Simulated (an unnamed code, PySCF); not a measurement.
# How long does CCSD(T) take for CH4BS?

CH4BS (SMILES CB=[SH+]) has 7 atoms, and is taken here with a charge of +1 and with spin multiplicity 1. A run at the CCSD(T)/def2-TZVPP level (160 basis functions) finished in 15 s in the unnamed code, on 2 threads of an Arm Neoverse V1.

Neighbour distances: B–S 1.70 Å, B–C 1.48 Å, S–H 1.36 Å, C–H 1.10 Å. Single points, run with the unnamed code. Settings: def2-TZVPP (160 functions). Each one ran with 2 threads of an Arm Neoverse V1.

| Method | Energy (hartree) | Correlation energy (hartree) | HOMO–LUMO gap (eV) | Wall time | Notes |
| --- | --- | --- | --- | --- | --- |
| PBE-D4 | −463.03723 | – | – | 1.2 s |  |
| r²SCAN-D4 | −463.23594 | – | – | 2.7 s |  |
| B3LYP-D4 | −463.33629 | – | – | 2.1 s |  |
| PBE0-D4 | −463.08124 | – | 6.81 | 1.9 s |  |
| ωB97M-V | −463.24423 | – | – | 5.5 s |  |
| CCSD(T) | −462.67087 | −0.48093 | – | 15 s | 7 frozen orbitals |

With matching settings and hardware, r²SCAN-D4 took about 2.1 times as long as PBE-D4, ωB97M-V about 4.4 times and CCSD(T) about 12 times.

Another geometry was used too. Neighbour distances: B–S 1.76 Å, B–C 1.55 Å, S–H 1.35 Å, C–H 1.10 Å. Single point, computed with PySCF 2.14.0. Settings: 6-31G* (54 functions), MP2 (7 frozen orbitals). Result: energy −462.39882 hartree, correlation energy −0.31269 hartree.

The CCSD(T)/def2-TZVPP run was launched with `dft run in.yaml --threads 2 --pin off --events-out ev --progress --plain --max-ram 4352MiB`.

Each time is the wall time of a single run on a shared host, where other jobs can slow it. The times of the unnamed code are those of a development build of December 2026. Unless noted, its times include a search for a lower state from other starts. The results hold for the settings shown, and need not be converged.
